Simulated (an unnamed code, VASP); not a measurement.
# ScTlH6 at 2 levels of theory: results, times and hardware

The system is a crystal of composition ScTlH6. A relaxation of cell and atoms at the r²SCAN+rVV10 level (8 atoms, 6×6×6 k mesh) needed 7.2 min in VASP, with 1 MPI rank on an Intel Xeon.

Starting cell: 8 atoms, space group Pm-3, edges of 4.001 Å, angles of 90°, 8.01 Å³ per atom. Relaxation of cell and atoms, computed with VASP 6.6.1. Settings: plane waves to 550 eV with PAW (H, Sc_sv, Tl_d); a 6×6×6 k mesh; no spin polarisation. r²SCAN+rVV10 took 7.2 min with 1 MPI rank on an Intel Xeon. Result: relaxed volume 8.16 Å³/atom, no gap.

The time of r²SCAN+rVV10 includes a first relaxation with PBE, which took 2.1 min.

Starting cell: 8 atoms, space group P1, edges of 3.967, 3.989 and 3.947 Å, angles of 89.6°, 89.1° and 90.9°, 7.81 Å³ per atom. Relaxation of cell and atoms, run with the unnamed code. Settings: plane waves to 420 eV with PAW; a 4×4×4 k mesh; no spin polarisation; PBEsol on 4 threads of an Intel Xeon 6975P-C (Granite Rapids). Result: relaxed volume 9.72 Å³/atom, no gap.

Each step of the r²SCAN+rVV10 run was launched with `mpirun -np 1 vasp_std > vasp.out`.

Times are wall-clock times, each measured once on a shared host, where other jobs can slow it. The unnamed code was a development build of December 2026. Results belong to these settings; their convergence is not shown here.
